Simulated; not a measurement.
# The cost of calculations on C3H7Ge

C3H7Ge (SMILES CC[CH]=[GeH]) has 11 atoms, and is taken here as neutral and with spin multiplicity 2. A run at the r²SCAN-D4/def2-SVP level (109 basis functions) finished in 5.7 s, on 2 threads of an Arm Neoverse V1. Every run below took under ten seconds.

Neighbour distances: Ge–C 1.94 Å, C–C 1.48 to 1.53 Å, Ge–H 1.62 Å, C–H 1.09 to 1.10 Å. Single points, computed with an electronic-structure code. Settings: unrestricted. Each one ran with 2 threads of an Arm Neoverse V1.
- r²SCAN-D4 (def2-SVP, 109 functions; no search from other starts): 5.7 s; energy −2195.01363 hartree
- HF (STO-3G, 40 functions): 0.59 s; energy −2167.94922 hartree

No ratio is drawn from the two times, since the runs differ in settings. ⟨S²⟩ of the unrestricted determinant reaches 0.97, against 0.75 for a pure spin state.

The r²SCAN-D4/def2-SVP run was launched with `dft run input.yaml --threads 2 --pin off --max-ram 4350MiB --events-out events.jsonl --progress --plain --runs-dir runs`.

Each time is the wall time of a single run on a host shared with other jobs, which makes it rough. The program was a development build of December 2026, and later builds may differ in speed. Unless noted, its times include a search for a lower state from other starts. The results hold for the settings shown, and need not be converged.
